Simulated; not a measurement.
# Pd2O at 3 levels of theory: results, times and hardware

Pd2O has 3 atoms, and is taken here as neutral and with spin multiplicity 1. A run at the PBE0-D4/def2-TZVP level (111 basis functions) needed 15 s, on 4 threads of an Arm Neoverse V2.

Neighbour distances: Pd–O 1.85 Å. Single points, computed with an electronic-structure code. Settings: def2-TZVP (111 functions); core potential. Each one ran with 4 threads of an Arm Neoverse V2.

| Method | Energy (hartree) | HOMO–LUMO gap (eV) | Wall time | Notes |
| --- | --- | --- | --- | --- |
| PBE-D4 | −330.95929 | – | 8.0 s | no search from other starts; started from an earlier run |
| r²SCAN-D4 | −331.02379 | – | 22 s | no search from other starts; started from an earlier run |
| PBE0-D4 | −330.86075 | 1.76 | 15 s |  |

No ratio to PBE-D4 is drawn for r²SCAN-D4 or PBE0-D4, because of different settings or a start from an earlier run.

The PBE0-D4 run was launched with `dft run in.yaml --threads 4 --pin off --events-out ev --progress --plain --max-ram 3916MiB`.

Times are wall-clock times, each measured once on a host shared with other jobs, which makes it rough. The program was a development build of December 2026, and later builds may differ in speed. Unless noted, its times include a search for a lower state from other starts. Results belong to these settings; their convergence is not shown here.
